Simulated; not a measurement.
# What PBE and CCSD(T) cost for AlBNH6

AlBNH6 has 9 atoms, and is taken here with a charge of +1 and with spin multiplicity 1. A run at the CCSD(T)/def2-TZVPP level (188 basis functions) needed 32 s, on 2 threads of an Arm Neoverse V1. Every run below took under a minute.

Neighbour distances include: Al–B 2.07 Å, B–N 1.58 Å, Al–H 1.58 Å, N–H 1.02 Å. Single points, run with an electronic-structure code. Settings: def2-TZVPP (188 functions). Hardware for each run: 2 threads of an Arm Neoverse V1.
- PBE-D4: 1.9 s; energy −325.17222 hartree
- r²SCAN-D4: 3.4 s; energy −325.34181 hartree
- B3LYP-D4: 2.6 s; energy −325.46486 hartree
- PBE0-D4: 2.3 s; energy −325.20875 hartree, HOMO–LUMO gap 5.45 eV
- ωB97M-V: 8.0 s; energy −325.35507 hartree
- CCSD(T) (7 frozen orbitals): 32 s; energy −324.80505 hartree, correlation energy −0.46035 hartree

At the same numerical settings on the same kind of machine, r²SCAN-D4 took about 1.8 times as long as PBE-D4, ωB97M-V about 4.2 times and CCSD(T) about 17 times.

The CCSD(T) run was launched with `dft run in.yaml --threads 2 --pin off --events-out ev --progress --plain --max-ram 4352MiB`.

Each time is the wall time of a single run on a shared host, where other jobs can slow it. The times of the program are those of a development build of December 2026. Unless noted, its times include a search for a lower state from other starts. The results hold for the settings shown, and need not be converged.
